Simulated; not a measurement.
# C2H3AlFLi: results and run times by method

C2H3AlFLi has 8 atoms, and is taken here as neutral and with spin multiplicity 3, which need not be its ground state. A run at the PBE0/def2-TZVPD level (201 basis functions) finished in 76 s, on 2 threads of an Intel Xeon at 2.5 GHz (Skylake/Cascade Lake). Every run below took under five minutes.

Neighbour distances include: Al–F 1.80 Å, Al–C 2.03 Å, Li–Al 2.72 Å, C–C 1.23 Å. Single point, computed with an electronic-structure code. Settings: def2-TZVPD (201 functions); unrestricted. PBE0 took 76 s on 2 threads of an Intel Xeon at 2.5 GHz (Skylake/Cascade Lake). Result: energy −427.44334 hartree.

Another geometry was used too. Neighbour distances include: Al–F 1.78 Å, Al–C 2.07 Å, Li–Al 2.69 Å, C–C 1.22 Å. Single point, run with an electronic-structure code. Settings: def2-SVP (84 functions); unrestricted; no search from other starts. r²SCAN-D4 took 6.6 s on 2 threads of an Intel Xeon at 2.5 GHz (Skylake/Cascade Lake). Result: energy −427.34617 hartree.

The PBE0/def2-TZVPD run was launched with `dft run input.yaml --threads 2 --pin off --max-ram 4350MiB --events-out events.jsonl --progress --plain --runs-dir runs`.

Times are wall-clock times, each measured once on a host shared with other jobs, which makes it rough. The program was a development build of December 2026, and later builds may differ in speed. Unless noted, its times include a search for a lower state from other starts. Results belong to these settings; their convergence is not shown here.
